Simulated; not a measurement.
# C6H5N at 2 levels of theory: results, times and hardware

C6H5N (SMILES N#CC1=CC=CC1) has 12 atoms, and is taken here as neutral and with spin multiplicity 3, which need not be its ground state. A run at the PBE0/def2-SVPD level (180 basis functions) took 7.5 s, on 2 threads of an Intel Xeon Platinum 8488C (Sapphire Rapids). Every run below took under ten seconds.

Neighbour distances: C–N 1.17 Å, C–C 1.36 to 1.51 Å, C–H 1.09 to 1.11 Å. Single point, run with an electronic-structure code. Settings: def2-SVPD (180 functions); unrestricted. PBE0 took 7.5 s on 2 threads of an Intel Xeon Platinum 8488C (Sapphire Rapids). Result: energy −285.71586 hartree.

Another geometry was used too. Neighbour distances: C–N 1.15 Å, C–C 1.34 to 1.50 Å, C–H 1.07 to 1.09 Å. Single point, run with an electronic-structure code. Settings: def2-SVP (123 functions); unrestricted; no search from other starts. r²SCAN-D4 took 3.3 s on 2 threads of an Intel Xeon Platinum 8488C (Sapphire Rapids). Result: energy −285.87412 hartree.

The PBE0/def2-SVPD run was launched with `dft run input.yaml --threads 2 --pin off --max-ram 4350MiB --events-out events.jsonl --progress --plain --runs-dir runs`.

Times are wall-clock times, each measured once on a shared host, where other jobs can slow it. The times of the program are those of a development build of December 2026. Unless noted, its times include a search for a lower state from other starts. The results hold for the settings shown, and need not be converged.
